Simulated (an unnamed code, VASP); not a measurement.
# What r²SCAN cost for NaSrYWO6

The system is a crystal of composition NaSrYWO6. A run at the r²SCAN level (10 atoms, 6×6×6 k mesh) needed 22 s in the unnamed code, on 2 threads of an Arm Neoverse N1.

Starting cell: 10 atoms, space group F-43m, edges of 5.757 Å, angles of 60°, 13.49 Å³ per atom. Relaxation of cell and atoms, run with VASP 6.6.1. Settings: plane waves to 600 eV with PAW (Na_pv, O, Sr_sv, W_sv, Y_sv); a 6×6×6 k mesh; no spin polarisation; PBE. Result: relaxed volume 14.28 Å³/atom, gap 2.50 eV.

Another cell: 10 atoms, space group F-43m, edges of 6.106 Å, angles of 60°, 16.10 Å³ per atom. Single point with forces and stress, run with the unnamed code. Settings: plane waves to 500 eV with PAW; a 6×6×6 k mesh; no spin polarisation. r²SCAN took 22 s on 2 threads of an Arm Neoverse N1. Result: gap 2.47 eV, pressure −18.1 GPa, largest force 1.580 eV/Å.

The forces show that the atoms are well away from equilibrium.

The r²SCAN run was launched with `dft run input.yaml --threads 2 --pin off --max-ram 3584MiB --backend cpu --events-out ev --progress --plain --runs-dir out`.

Each time is the wall time of a single run on a shared host, where other jobs can slow it. The unnamed code was a development build of December 2026, and later builds may differ in speed. Gaps are read on the k mesh, which can miss the band edges. Results belong to these settings; their convergence is not shown here.
